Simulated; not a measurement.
# How long does r²SCAN take for Si3H2F?

Si3H2F (SMILES F[Si]([SiH])=[SiH]) has 6 atoms, and is taken here as neutral and with spin multiplicity 2. A run at the r²SCAN-D4/def2-SVP level (78 basis functions) took 8.7 s, on 1 thread of an Arm Neoverse V2. Every run below took under ten seconds.

Neighbour distances: Si–Si 2.26 Å, Si–F 1.67 Å, Si–H 1.52 Å. Single points, computed with an electronic-structure code. Settings: unrestricted. Each run used 1 thread of an Arm Neoverse V2.

| Method | Basis | Energy (hartree) | Wall time | Notes |
| --- | --- | --- | --- | --- |
| r²SCAN-D4 | def2-SVP (78 functions) | −968.94507 | 8.7 s | no search from other starts |
| HF | STO-3G (34 functions) | −955.84954 | 0.93 s |  |

No ratio is drawn from the two times, since the runs differ in settings. ⟨S²⟩ of the unrestricted determinant reaches 1.28, against 0.75 for a pure spin state.

The r²SCAN-D4/def2-SVP run was launched with `dft run input.yaml --threads 1 --pin off --max-ram 2610MiB --events-out events.jsonl --progress --plain --runs-dir runs`.

Each time is the wall time of a single run on a host shared with other jobs, which makes it rough. The program was a development build of December 2026, and later builds may differ in speed. Unless noted, its times include a search for a lower state from other starts. Results belong to these settings; their convergence is not shown here.
